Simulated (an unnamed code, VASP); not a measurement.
# Mg3Cd9Te12: results and run times by method

The system is an interface cell of composition Mg3Cd9Te12. A run at the HSE06+SOC level (24 atoms, 4×4×1 k mesh) took 4.6 min in the unnamed code, on one NVIDIA GB300 GPU and 8 threads of an Arm Neoverse V2.

Cell: 24 atoms, edges of 4.553, 4.553 and 39.144 Å, angles of 90°. Single point with forces, populations and analysis of states, computed with the unnamed code. Settings: plane waves to 420 eV with PAW; a 4×4×1 k mesh; noncollinear spin. HSE06+SOC took 4.6 min on one NVIDIA GB300 GPU and 8 threads of an Arm Neoverse V2. Result: gap 1.53 eV, largest force 0.138 eV/Å.

Another structure of this composition: 24 atoms, edges of 4.553, 4.553 and 39.030 Å, angles of 90°. Single point with forces and stress, computed with VASP 6.6.1. Settings: plane waves to 520 eV with PAW (Cd, Mg, Te); a 6×6×1 k mesh; no spin polarisation; PBEsol. Result: gap 0.88 eV, largest force 0.173 eV/Å.

The HSE06+SOC run was launched with `dft run in.yaml --threads 8 --pin off --max-ram 118750MiB --runs-dir r --events-out ev --progress --plain --backend cuda --devices 0,`.

Times are wall-clock times, each measured once on a shared host, where other jobs can slow it. Other jobs may have used the GPU too. The times of the unnamed code are those of a development build of December 2026. With spin, its times can include a search for a lower state. Gaps lie between the cell's highest filled and lowest empty level on the k mesh. Results belong to these settings; their convergence is not shown here.
